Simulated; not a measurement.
# Timings for AlSiHSO: HF and r²SCAN

AlSiHSO has 5 atoms, and is taken here as neutral and with spin multiplicity 1. A run at the r²SCAN-D4/def2-SVP level (73 basis functions) took 1.9 s, on 1 thread of an Arm Neoverse V1. Every run below took under ten seconds.

Neighbour distances: Al–S 2.07 Å, Al–Si 2.53 Å, Si–O 1.50 Å, Al–H 1.56 Å. Single points, run with an electronic-structure code. Each one ran with 1 thread of an Arm Neoverse V1.

| Method | Basis | Energy (hartree) | Wall time | Notes |
| --- | --- | --- | --- | --- |
| r²SCAN-D4 | def2-SVP (73 functions) | −1005.47820 | 1.9 s | no search from other starts |
| HF | STO-3G (33 functions) | −992.11625 | 0.18 s |  |

No cost ratio is given, since the runs differ in settings.

The r²SCAN-D4/def2-SVP run was launched with `dft run input.yaml --threads 1 --pin off --max-ram 2610MiB --events-out events.jsonl --progress --plain --runs-dir runs`.

Each time is the wall time of a single run on a host shared with other jobs, which makes it rough. The program was a development build of December 2026, and later builds may differ in speed. Unless noted, its times include a search for a lower state from other starts. The results hold for the settings shown, and need not be converged.
